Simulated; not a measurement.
# Timings for Ga7AlSb8: PBE, r²SCAN and more

The system is a periodic cell of composition Ga7AlSb8. A relaxation of cell and atoms at the r²SCAN level (16 atoms, 4×4×4 k mesh) took 3.2 min, on 8 threads of an Intel Xeon 6975P-C (Granite Rapids).

Starting cell: 16 atoms, space group P1, edges of 7.472, 7.472 and 8.628 Å, angles of 90°, 106.8° and 99.6°, 28.39 Å³ per atom. Relaxations of cell and atoms, run with an electronic-structure code. Settings: no spin polarisation.

| Method | Basis | k mesh | Relaxed volume (Å³/atom) | Gap (eV) | Wall time | Hardware | Notes |
| --- | --- | --- | --- | --- | --- | --- | --- |
| PBE | PAW (an earlier set), 420 eV | 6×6×6 | 30.02 | none | 14 min | 8 threads, Intel Xeon Platinum 8259CL (Cascade Lake) |  |
| PBEsol | PAW (an earlier set), 420 eV | 6×6×6 | 28.62 | 0.14 | 10 min | 8 threads, Intel Xeon Platinum 8259CL (Cascade Lake) |  |
| r²SCAN | PAW (an earlier set), 500 eV | 4×4×4 | 28.92 | 0.54 | 3.2 min | 8 threads, Intel Xeon 6975P-C (Granite Rapids) | also fields on a grid |

No ratio to PBE is drawn for r²SCAN, since the runs differ in hardware and settings.

The r²SCAN run was launched with `dft run input.yaml --threads 8 --pin off --max-ram 22528MiB --backend cpu --events-out ev --progress --plain --runs-dir out`.

Each time is the wall time of a single run on a shared host, where other jobs can slow it. The times of the program are those of a development build of December 2026. Gaps are read on the k mesh, which can miss the band edges. The results hold for the settings shown, and need not be converged.
